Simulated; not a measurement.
# HfHSeCl3: results and run times by method

HfHSeCl3 (SMILES [Cl][Hf]([Cl])([Cl])[SeH]) has 6 atoms, and is taken here as neutral and with spin multiplicity 3, which need not be its ground state. A run at the r²SCAN50/def2-SVPD level (165 basis functions) finished in 2.0 min, on 4 threads of an Arm Neoverse V2.

Neighbour distances: Hf–Se 2.55 Å, Hf–Cl 2.32 Å, Se–H 1.48 Å. Single point, run with an electronic-structure code. Settings: def2-SVPD (165 functions); unrestricted; core potential. r²SCAN50 took 2.0 min on 4 threads of an Arm Neoverse V2. Result: energy −3830.01784 hartree.

Another geometry was used too. Neighbour distances: Hf–Se 2.50 Å, Hf–Cl 2.25 to 2.26 Å, Se–H 1.43 Å. Single point, run with an electronic-structure code. Settings: def2-SVP (123 functions); unrestricted; no search from other starts; core potential. r²SCAN-D4 took 5.1 s on 2 threads of an Intel Xeon Platinum 8488C (Sapphire Rapids). Result: energy −3830.11858 hartree.

The r²SCAN50/def2-SVPD run was launched with `dft run in.yaml --threads 4 --pin off --events-out ev --progress --plain --max-ram 10444MiB`.

Times are wall-clock times, each measured once on a shared host, where other jobs can slow it. The times of the program are those of a development build of December 2026. Unless noted, its times include a search for a lower state from other starts. Results belong to these settings; their convergence is not shown here.
